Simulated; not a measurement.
# C2H9AlOSi: results and run times by method

C2H9AlOSi has 14 atoms, and is taken here with a charge of +1 and with spin multiplicity 2. A run at the LC-ωPBE/cc-pVTZ-DK level (284 basis functions) needed 16 s, on 4 threads of an Intel Xeon Platinum 8259CL (Cascade Lake). Every run below took under a minute.

Neighbour distances include: Al–Si 2.52 Å, Al–O 1.75 Å, Al–C 1.84 Å, C–O 1.14 Å. No bond of normal length joins C2H7AlOSi, H and H, which come within 1.87 Å. The geometry need not be a minimum. Single point, run with an electronic-structure code. Settings: cc-pVTZ-DK (284 functions); unrestricted; density fitting. LC-ωPBE took 16 s on 4 threads of an Intel Xeon Platinum 8259CL (Cascade Lake). Result: energy −689.06912 hartree.

Another geometry was used too. Neighbour distances include: Al–Si 2.47 Å, Al–O 1.76 Å, Al–C 1.88 Å, C–O 1.34 Å. The geometry need not be a minimum. Single point, computed with an electronic-structure code. Settings: cc-pVTZ (284 functions); unrestricted. RPBE took 26 s on 4 threads of an Intel Xeon Platinum 8259CL (Cascade Lake). Result: energy −688.51016 hartree.

The LC-ωPBE/cc-pVTZ-DK run was launched with `dft run in.yaml --threads 4 --pin off --events-out ev --progress --plain --max-ram 10444MiB`.

Each time is the wall time of a single run on a shared host, where other jobs can slow it. The times of the program are those of a development build of December 2026. Unless noted, its times include a search for a lower state from other starts. The results hold for the settings shown, and need not be converged.
